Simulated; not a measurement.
# What r²SCAN and CCSD(T) cost for C3H8BO2P

C3H8BO2P (SMILES OB(P)OC1CC1) has 15 atoms, and is taken here as neutral and with spin multiplicity 1. A run at the CCSD(T)/def2-SVP level (142 basis functions) needed 30 s, on 4 threads of an Arm Neoverse V1.

Neighbour distances include: B–P 1.95 Å, C–O 1.41 Å, B–O 1.37 to 1.38 Å, C–C 1.50 to 1.52 Å. Single points, run with an electronic-structure code. Each one ran with 4 threads of an Arm Neoverse V1.
- MP2 (def2-TZVPP, 340 functions; 11 frozen orbitals): 9.0 s; energy −634.82897 hartree, correlation energy −1.22810 hartree
- CCSD(T) (def2-SVP, 142 functions; 11 frozen orbitals): 30 s; energy −634.22941 hartree, correlation energy −1.08146 hartree

No cost ratio is given, since the runs differ in settings.

Another geometry was used too. Neighbour distances include: B–P 1.92 Å, C–O 1.40 Å, B–O 1.35 Å, C–C 1.50 Å. Single point, run with an electronic-structure code. Settings: def2-SVP (142 functions); no search from other starts. r²SCAN-D4 took 2.2 s on 4 threads of an Arm Neoverse V1. Result: energy −635.33069 hartree.

The CCSD(T)/def2-SVP run was launched with `dft run input.yaml --threads 4 --pin off --max-ram 7830MiB --events-out events.jsonl --progress --plain --runs-dir runs`.

Each time is the wall time of a single run on a host shared with other jobs, which makes it rough. The times of the program are those of a development build of December 2026. Unless noted, its times include a search for a lower state from other starts. The results hold for the settings shown, and need not be converged.
